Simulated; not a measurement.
# CrOCl: results and run times by method

The system is a crystal of composition CrOCl. A relaxation of cell and atoms at the r²SCAN level (6 atoms, 8×8×4 k mesh) finished in 3.6 min, on 2 threads of an Arm Neoverse V2.

Starting cell: 6 atoms, space group Pmmn, edges of 3.190, 3.867 and 7.952 Å, angles of 90°, 16.35 Å³ per atom. Relaxations of cell and atoms, computed with an electronic-structure code. Further output: populations. Settings: spin-polarised.

| Method | Basis | k mesh | Relaxed volume (Å³/atom) | Gap (eV) | Net moment (μB) | Wall time | Hardware |
| --- | --- | --- | --- | --- | --- | --- | --- |
| PBE | PAW, 420 eV | 8×8×4 | 17.95 | 0.73 | 6.00 | 5.4 min | 1 thread, Intel Xeon Platinum 8488C (Sapphire Rapids) |
| PBEsol | PAW, 420 eV | 12×10×6 | 16.38 | 0.59 | 6.00 | 4.4 min | 2 threads, Intel Xeon Platinum 8488C (Sapphire Rapids) |
| r²SCAN | PAW, 500 eV | 8×8×4 | 16.48 | 1.61 | 6.00 | 3.6 min | 2 threads, Arm Neoverse V2 |

No ratio to PBE is drawn for r²SCAN, since the runs differ in hardware and settings.

The r²SCAN run was launched with `dft run input.yaml --threads 2 --pin off --max-ram 5120MiB --backend cpu --events-out ev --progress --plain --runs-dir out`.

Times are wall-clock times, each measured once on a shared host, where other jobs can slow it. The times of the program are those of a development build of December 2026. With spin, its times can include a search for a lower state. Gaps are read on the k mesh, which can miss the band edges. Some runs may not have reached the lowest state. Results belong to these settings; their convergence is not shown here.
